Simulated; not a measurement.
# KGa47N48 at 2 levels of theory: results, times and hardware

The system is a supercell of composition KGa47N48 with a charge of −1 per cell. A relaxation of the atoms at the HSE06 level (96 atoms, 1×1×1 shifted k mesh) took 3.4 min, on one NVIDIA GB200 GPU and 8 threads of an Arm Neoverse V2. Every run below took under five minutes.

Starting cell: 96 atoms, edges of 9.548, 11.025 and 10.371 Å, angles of 90°, 11.37 Å³ per atom. Relaxation of the atoms, run with an electronic-structure code. Further output: populations and analysis of states. Settings: plane waves to 420 eV with PAW; a 1×1×1 shifted k mesh; spin-polarised; symmetry off. HSE06 took 3.4 min on one NVIDIA GB200 GPU and 8 threads of an Arm Neoverse V2. Result: gap 1.52 eV, net moment 1.00 μB.

At one k point in this cell, the results of HSE06 may be off.

Starting cell: 96 atoms, edges of 9.548, 11.025 and 10.371 Å, angles of 90°, 11.37 Å³ per atom. Its atoms' positions may differ from those above. Relaxation of the atoms, run with an electronic-structure code. Further output: populations. Settings: plane waves to 420 eV with PAW; a 1×1×1 shifted k mesh; spin-polarised; symmetry off. PBEsol took 10 s on one NVIDIA GB200 GPU and 8 threads of an Arm Neoverse V2. Result: gap 0.18 eV, net moment 1.00 μB.

The HSE06 run was launched with `dft run in.yaml --threads 8 --pin off --max-ram 118750MiB --runs-dir r --events-out ev --progress --plain --backend cuda --devices 0, --max-vram 170GiB`.

Each time is the wall time of a single run on a shared host, where other jobs can slow it. Other jobs may have used the GPU too. The times of the program are those of a development build of December 2026. With spin, its times can include a search for a lower state. Gaps lie between the cell's highest filled and lowest empty level on the k mesh. The results hold for the settings shown, and need not be converged.
